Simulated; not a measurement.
# Timings for C11H20O3Ti: PBE, B2PLYP and more

C11H20O3Ti has 35 atoms, and is taken here with a charge of −1 and with spin multiplicity 2. A run at the B2PLYP/def2-TZVP level (599 basis functions) took 25 s, on one NVIDIA H100 GPU and 2 threads of an AMD EPYC 7R13 (Zen 3), building on an earlier run. Every run below took under a minute.

Neighbour distances include: Ti–O 1.80 to 1.83 Å, Ti–C 2.39 to 2.90 Å, C–O 1.40 to 1.41 Å, C–C 1.42 to 1.53 Å. Single points, run with an electronic-structure code. Settings: def2-TZVP (599 functions); unrestricted; no search from other starts; density fitting. Each one ran with one NVIDIA H100 GPU and 2 threads of an AMD EPYC 7R13 (Zen 3).

| Method | Energy (hartree) | Wall time | Notes |
| --- | --- | --- | --- |
| PBE-D4 | −1505.75053 | 17 s | started from an earlier run |
| PBE0-D4 | −1505.81567 | 28 s |  |
| B2PLYP | −1506.00808 | 25 s | 19 frozen orbitals; started from an earlier run |

No ratio to PBE-D4 is drawn for PBE0-D4 or B2PLYP, because of different settings or a start from an earlier run. The highest filled level lies above zero in at least one run, where the extra charge is then held only by the finite basis. A busy host probably lengthened the run of PBE-D4.

The B2PLYP run was launched with `dft run in.yaml --threads 2 --pin off --events-out ev --progress --plain --max-ram 32768MiB --backend cuda --devices 0, --max-vram 18GiB`.

Times are wall-clock times, each measured once on a host shared with other jobs, which makes it rough. Other jobs may have used the GPU too. The times of the program are those of a development build of December 2026. Results belong to these settings; their convergence is not shown here.
